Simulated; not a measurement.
# C2H2Co: results and run times by method

C2H2Co has 5 atoms, and is taken here with a charge of +1 and with spin multiplicity 3, which need not be its ground state. A geometry optimisation at the B3LYP-D4/def2-TZVPP level (154 basis functions) took 72 s, on 4 threads of an Intel Xeon at 2.7 GHz. Every run below took under five minutes.

Neighbour distances at the start: Co–C 1.89 Å, C–C 1.28 Å, C–H 1.10 Å. Geometry optimisations, run with an electronic-structure code. Settings: unrestricted.
- PBE-D4 (def2-SVP, 69 functions): 38 s on 2 threads of an Intel Xeon at 2.7 GHz; energy −1459.26311 hartree
- r²SCAN-D4 (def2-TZVPP, 154 functions): 77 s on 4 threads of an Intel Xeon at 2.7 GHz; energy −1459.82515 hartree
- HF (def2-SVP, 69 functions): 49 s on 2 threads of an Intel Xeon at 2.7 GHz; energy −1457.70943 hartree
- B3LYP-D4 (def2-TZVPP, 154 functions): 72 s on 4 threads of an Intel Xeon at 2.7 GHz; energy −1459.92822 hartree
- PBE0-D4 (def2-TZVPP, 154 functions): 72 s on 4 threads of an Intel Xeon at 2.7 GHz; energy −1459.55439 hartree

No ratio to PBE-D4/def2-SVP is drawn for r²SCAN-D4/def2-TZVPP, B3LYP-D4/def2-TZVPP or PBE0-D4/def2-TZVPP, since the runs differ in hardware and settings. ⟨S²⟩ of the unrestricted determinant reaches 2.78, against 2.00 for a pure spin state.

The B3LYP-D4/def2-TZVPP run was launched with `dft run input.yaml --threads 4 --pin off --max-ram 10240MiB --backend cpu --events-out ev --progress --plain --runs-dir out`.

Each time is the wall time of a single run on a shared host, where other jobs can slow it. The times of the program are those of a development build of December 2026. Unless noted, its times include a search for a lower state from other starts. The results hold for the settings shown, and need not be converged.
